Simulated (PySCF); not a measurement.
# How long does PBE0 take for C6H12O?

C6H12O (SMILES OCC1CCCC1) has 19 atoms, and is taken here as neutral and with spin multiplicity 1. An NMR calculation at the PBE0/pcSseg-2 level (420 basis functions) took 3.2 min in PySCF, on 2 threads of an Intel Xeon at 2.5 GHz. Every run below took under five minutes.

Neighbour distances: C–O 1.41 Å, C–C 1.51 to 1.55 Å, O–H 0.96 Å, C–H 1.09 to 1.10 Å. NMR calculations, run with PySCF 2.14.0 (with in-house routines). Settings: pcSseg-2 (420 functions); density fitting. Each one ran with 2 threads of an Intel Xeon at 2.5 GHz.
- KT3: 3.5 min; mean C shielding 140.3 ppm, mean H shielding 29.80 ppm, HOMO–LUMO gap 5.82 eV
- B97-2: 2.8 min; mean C shielding 143.1 ppm, mean H shielding 29.86 ppm, HOMO–LUMO gap 7.91 eV
- PBE0 (also field gradients): 3.2 min; mean C shielding 143.7 ppm, mean H shielding 29.75 ppm, HOMO–LUMO gap 8.16 eV
- ωB97X-D: 3.8 min; mean C shielding 144.2 ppm, mean H shielding 29.89 ppm, HOMO–LUMO gap 11.79 eV

On like hardware and at like settings, ωB97X-D took about 1.1 times as long as KT3. No ratio to KT3 is drawn for PBE0, since the runs differ in settings.

Times are wall-clock times, each measured once on a host shared with other jobs, which makes it rough. Results belong to these settings; their convergence is not shown here.
